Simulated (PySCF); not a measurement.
# Timings for C6H11F3: ωB97X-D and PBE0

C6H11F3 (SMILES CCCC(C)C(F)(F)F) has 20 atoms, and is taken here as neutral and with spin multiplicity 1. An NMR calculation at the PBE0/pcSseg-1 level (208 basis functions) took 70 s in PySCF, on 1 thread of an Arm Neoverse N1. Every run below took under five minutes.

Neighbour distances: C–F 1.34 Å, C–C 1.51 to 1.53 Å, C–H 1.10 Å. NMR calculations, computed with PySCF 2.14.0 (with in-house routines). Settings: pcSseg-1 (208 functions); density fitting. Each one ran with 1 thread of an Arm Neoverse N1.

| Method | Mean C shielding (ppm) | Mean H shielding (ppm) | HOMO–LUMO gap (eV) | Wall time | Notes |
| --- | --- | --- | --- | --- | --- |
| PBE0 | 141.1 | 30.04 | 10.70 | 70 s | continuum solvent, tetrahydrofuran |
| ωB97X-D | 141.1 | 30.21 | 14.44 | 81 s |  |

No ratio is drawn from the two times, since the runs differ in settings.

Each time is the wall time of a single run on a host shared with other jobs, which makes it rough. The results hold for the settings shown, and need not be converged.
